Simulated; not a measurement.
# What HF and r²SCAN cost for C2H5BK

C2H5BK (SMILES B[CH][CH2].[K]) has 9 atoms, and is taken here as neutral and with spin multiplicity 2. A run at the r²SCAN-D4/def2-SVP level (91 basis functions) finished in 7.2 s, on 2 threads of an Arm Neoverse N1. Every run below took under ten seconds.

Neighbour distances: C–C 1.36 Å, B–C 1.52 Å, C–H 1.08 to 1.09 Å, B–H 1.18 Å. No bond of normal length joins C2H5B and K, which come within 3.49 Å. Single points, run with an electronic-structure code. Settings: unrestricted. Hardware for each run: 2 threads of an Arm Neoverse N1.

| Method | Basis | Energy (hartree) | Wall time | Notes |
| --- | --- | --- | --- | --- |
| r²SCAN-D4 | def2-SVP (91 functions) | −703.67364 | 7.2 s | no search from other starts |
| HF | STO-3G (33 functions) | −695.10887 | 0.73 s |  |

No cost ratio is given, since the runs differ in settings. ⟨S²⟩ of the unrestricted determinant reaches 1.10, against 0.75 for a pure spin state.

The r²SCAN-D4/def2-SVP run was launched with `dft run input.yaml --threads 2 --pin off --max-ram 4350MiB --events-out events.jsonl --progress --plain --runs-dir runs`.

Times are wall-clock times, each measured once on a host shared with other jobs, which makes it rough. The times of the program are those of a development build of December 2026. Unless noted, its times include a search for a lower state from other starts. Results belong to these settings; their convergence is not shown here.
